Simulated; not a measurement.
# Timings for Zn2Te: PBE, CCSD(T) and more

Zn2Te has 3 atoms, and is taken here with a charge of +1 and with spin multiplicity 2. A run at the CCSD(T)/def2-TZVP level (146 basis functions) took 37 s, on 4 threads of an Arm Neoverse V2, building on an earlier run. Every run below took under a minute.

Neighbour distances: Zn–Te 2.56 Å, Zn–Zn 2.74 Å. Single points, run with an electronic-structure code. Settings: def2-TZVP (146 functions); unrestricted; no search from other starts; core potential; started from an earlier run. Hardware for each run: 4 threads of an Arm Neoverse V2.

| Method | Energy (hartree) | Correlation energy (hartree) | Wall time | Notes |
| --- | --- | --- | --- | --- |
| PBE-D4 | −3826.03804 | – | 2.8 s | also forces |
| r²SCAN-D4 | −3826.64142 | – | 6.0 s |  |
| B3LYP-D4 | −3826.76366 | – | 4.0 s |  |
| HSE06-D4 | −3826.08369 | – | 4.0 s |  |
| PBE0-D4 | −3826.08729 | – | 4.1 s |  |
| CCSD(T) | −3823.57899 | −1.18409 | 37 s | 22 frozen orbitals |

No ratio to PBE-D4 is drawn for the higher levels, since the runs differ in settings.

The CCSD(T) run was launched with `dft run in.yaml --threads 4 --pin off --events-out ev --progress --plain --max-ram 3916MiB`.

Each time is the wall time of a single run on a shared host, where other jobs can slow it. The program was a development build of December 2026, and later builds may differ in speed. Results belong to these settings; their convergence is not shown here.
